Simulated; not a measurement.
# FeGa31As32: results and run times by method

The system is a supercell of composition FeGa31As32. A run at the HSE06 level (64 atoms, 1×1×1 shifted k mesh) took 94 s, on one NVIDIA H100 GPU and 11 threads of an AMD EPYC 7R13 (Zen 3).

Cell: 64 atoms, edges of 11.320 Å, angles of 90°, 22.67 Å³ per atom. Single points with forces, populations and analysis of states, computed with an electronic-structure code. Settings: a 1×1×1 shifted k mesh; spin-polarised; symmetry off. Each run used one NVIDIA H100 GPU and 11 threads of an AMD EPYC 7R13 (Zen 3).
- r²SCAN (plane waves to 500 eV with PAW): 13 s; gap 0.77 eV, largest force 0.531 eV/Å, net moment 5.00 μB
- HSE06 (plane waves to 420 eV with PAW): 94 s; largest force 0.783 eV/Å

No cost ratio is given, since the runs differ in settings. At one k point in this cell, the results of HSE06 may be off. The forces show that the atoms are well away from equilibrium.

The HSE06 run was launched with `dft run in.yaml --threads 11 --pin off --max-ram 161500MiB --runs-dir r --events-out ev --progress --plain --backend cuda --devices 0, --max-vram 75GiB`.

Each time is the wall time of a single run on a shared host, where other jobs can slow it. Other jobs may have used the GPU too. The times of the program are those of a development build of December 2026. With spin, its times can include a search for a lower state. Gaps lie between the cell's highest filled and lowest empty level on the k mesh. Results belong to these settings; their convergence is not shown here.
